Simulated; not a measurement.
# MgBeNHS at 2 levels of theory: results, times and hardware

MgBeNHS has 5 atoms, and is taken here as neutral and with spin multiplicity 1. A run at the r²SCAN-D4/def2-SVP level (64 basis functions) needed 2.5 s, on 2 threads of an Intel Xeon at 2.5 GHz (Skylake/Cascade Lake).

Neighbour distances include: Mg–S 2.44 Å, N–S 1.87 Å, Be–S 1.92 Å, Mg–N 2.03 Å. Single points, run with an electronic-structure code. Each one ran with 2 threads of an Intel Xeon at 2.5 GHz (Skylake/Cascade Lake).
- r²SCAN-D4 (def2-SVP, 64 functions; no search from other starts): 2.5 s; energy −667.98768 hartree, HOMO–LUMO gap 0.68 eV
- HF (STO-3G, 29 functions): 0.37 s; energy −658.93556 hartree

No cost ratio is given, since the runs differ in settings.

The r²SCAN-D4/def2-SVP run was launched with `dft run input.yaml --threads 2 --pin off --max-ram 4350MiB --events-out events.jsonl --progress --plain --runs-dir runs`.

Times are wall-clock times, each measured once on a shared host, where other jobs can slow it. The times of the program are those of a development build of December 2026. Unless noted, its times include a search for a lower state from other starts. The results hold for the settings shown, and need not be converged.
